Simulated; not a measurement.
# CH2BrLiSi at 2 levels of theory: results, times and hardware

CH2BrLiSi has 6 atoms, and is taken here as neutral and with spin multiplicity 1. A run at the CCSD(T)/def2-TZVP level (142 basis functions) needed 52 s, on 1 thread of an Intel Xeon at 2.5 GHz (Skylake/Cascade Lake).

Neighbour distances include: Si–Br 2.51 Å, Li–Br 2.38 Å, Si–C 1.77 Å, Li–Si 2.67 Å. Single points, run with an electronic-structure code. Each one ran with 1 thread of an Intel Xeon at 2.5 GHz (Skylake/Cascade Lake).
- PBE0 (def2-TZVPD, 172 functions; also forces): 25 s; energy −2910.05189 hartree, HOMO–LUMO gap 4.95 eV, dipole 4.46 D
- CCSD(T) (def2-TZVP, 142 functions; 15 frozen orbitals): 52 s; energy −2908.52854 hartree, correlation energy −0.64348 hartree

No cost ratio is given, since the runs differ in settings.

The CCSD(T)/def2-TZVP run was launched with `dft run input.yaml --threads 1 --pin off --max-ram 2610MiB --events-out events.jsonl --progress --plain --runs-dir runs`.

Times are wall-clock times, each measured once on a host shared with other jobs, which makes it rough. The times of the program are those of a development build of December 2026. Unless noted, its times include a search for a lower state from other starts. The results hold for the settings shown, and need not be converged.
